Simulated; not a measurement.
# Timings for Cd3Zn2Se: PBE and r²SCAN

The system is a crystal of composition Cd3Zn2Se. A run at the r²SCAN level (6 atoms, 12×12×4 k mesh) finished in 87 s, on 1 thread of an AMD EPYC 7R43 (Zen 3). Every run below took under five minutes.

Cell: 6 atoms, space group P-3m1, edges of 4.479, 4.479 and 7.748 Å, angles of 90°, 90° and 120°, 22.44 Å³ per atom. Single points with forces and stress, run with an electronic-structure code. Settings: a 12×12×4 k mesh; no spin polarisation. Hardware for each run: 1 thread of an AMD EPYC 7R43 (Zen 3).

| Method | Basis | Gap (eV) | Pressure (GPa) | Largest force (eV/Å) | Wall time | Notes |
| --- | --- | --- | --- | --- | --- | --- |
| PBE | PAW, 420 eV | none | 0.0 | 0.001 | 3.1 min | also bands on a path, DOS, Bader charges, populations and fields on a grid |
| r²SCAN | PAW, 500 eV | none | −2.3 | 0.197 | 87 s |  |

No ratio is drawn from the two times, since the runs differ in settings.

The r²SCAN run was launched with `dft run input.yaml --threads 1 --pin off --max-ram 2560MiB --backend cpu --events-out ev --progress --plain --runs-dir out`.

Times are wall-clock times, each measured once on a shared host, where other jobs can slow it. The times of the program are those of a development build of December 2026. Results belong to these settings; their convergence is not shown here.
